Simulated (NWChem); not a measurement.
# How long does B3LYP take for C2H6F2O?

C2H6F2O has 11 atoms, and is taken here as neutral and with spin multiplicity 1. A run at the B3LYP-D3(BJ)/6-31+G* level needed 19 s in NWChem, on 1 thread of an Intel Xeon Platinum 8488C (Sapphire Rapids).

Neighbour distances: C–F 1.38 Å, C–O 1.37 Å, O–H 0.96 Å, C–H 1.09 to 1.10 Å. No bond of normal length joins CH3F and CH3FO, which come within 2.69 Å. Single point, run with NWChem 7.3.0. Settings: 6-31+G*. B3LYP-D3(BJ) took 19 s on 1 thread of an Intel Xeon Platinum 8488C (Sapphire Rapids). Result: energy −354.73117 hartree.

Another geometry was used too. Neighbour distances: C–F 1.38 Å, C–O 1.37 Å, O–H 0.96 Å, C–H 1.09 to 1.10 Å. No bond of normal length joins CH3FO and CH3F, which come within 3.48 Å. Single point, run with NWChem 7.3.0. Settings: 6-31+G*. TPSS-D2 took 12 s on 1 thread of an AMD EPYC 9R45 (Zen 5). Result: energy −354.75789 hartree.

The B3LYP-D3(BJ) run was launched with `nwchem c2h6f2o.nw > c2h6f2o.out`.

Times are wall-clock times, each measured once on a shared host, where other jobs can slow it. Results belong to these settings; their convergence is not shown here.
